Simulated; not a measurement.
# What PBEsol and r²SCAN cost for NaScCl4

The system is a periodic cell of composition NaScCl4. A relaxation of cell and atoms at the r²SCAN+rVV10 level (6 atoms, 4×6×4 k mesh) finished in 73 s, on 2 threads of an AMD EPYC 7R13 (Zen 3). Every run below took under five minutes.

Starting cell: 6 atoms, edges of 6.333, 3.796 and 6.341 Å, angles of 90°, 93.7° and 90°, 25.35 Å³ per atom. Relaxation of cell and atoms, computed with an electronic-structure code. Further output: fields on a grid. Settings: plane waves to 500 eV with PAW; a 4×6×4 k mesh; no spin polarisation. r²SCAN+rVV10 took 73 s on 2 threads of an AMD EPYC 7R13 (Zen 3). Result: relaxed volume 24.77 Å³/atom, gap 3.37 eV.

Starting cell: 12 atoms, space group P1, edges of 6.280, 7.614 and 6.383 Å, angles of 89.3°, 94.8° and 89.9°, 25.35 Å³ per atom. Relaxation of cell and atoms, run with an electronic-structure code. Further output: fields on a grid. Settings: plane waves to 420 eV with PAW; a 4×2×4 k mesh; no spin polarisation. PBEsol took 15 s on one NVIDIA H100 GPU and 2 threads of an AMD EPYC 7R13 (Zen 3). Result: relaxed volume 24.86 Å³/atom, gap 3.19 eV.

The r²SCAN+rVV10 run was launched with `dft run input.yaml --threads 2 --pin off --max-ram 20275MiB --backend cpu --events-out ev --progress --plain --runs-dir out`.

Times are wall-clock times, each measured once on a shared host, where other jobs can slow it. Other jobs may have used the GPU too. The times of the program are those of a development build of December 2026. Gaps are read on the k mesh, which can miss the band edges. The results hold for the settings shown, and need not be converged.
